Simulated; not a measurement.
# What HF and r²SCAN cost for AlSi2H4F2

AlSi2H4F2 (SMILES F[SiH+][Al]([F])[SiH3]) has 9 atoms, and is taken here with a charge of +1 and with spin multiplicity 1. A run at the r²SCAN-D4/def2-SVP level (102 basis functions) took 1.6 s, on 2 threads of an Intel Xeon Platinum 8259CL (Cascade Lake). Every run below took under ten seconds.

Neighbour distances: Al–Si 2.44 to 2.54 Å, Si–F 1.61 Å, Al–F 1.65 Å, Si–H 1.47 to 1.48 Å. Single points, run with an electronic-structure code. Hardware for each run: 2 threads of an Intel Xeon Platinum 8259CL (Cascade Lake).

| Method | Basis | Energy (hartree) | HOMO–LUMO gap (eV) | Wall time | Notes |
| --- | --- | --- | --- | --- | --- |
| r²SCAN-D4 | def2-SVP (102 functions) | −1022.70981 | 3.02 | 1.6 s | no search from other starts |
| HF | STO-3G (41 functions) | −1008.49718 | – | 0.26 s |  |

No ratio is drawn from the two times, since the runs differ in settings.

The r²SCAN-D4/def2-SVP run was launched with `dft run input.yaml --threads 2 --pin off --max-ram 4350MiB --events-out events.jsonl --progress --plain --runs-dir runs`.

Each time is the wall time of a single run on a host shared with other jobs, which makes it rough. The program was a development build of December 2026, and later builds may differ in speed. Unless noted, its times include a search for a lower state from other starts. Results belong to these settings; their convergence is not shown here.
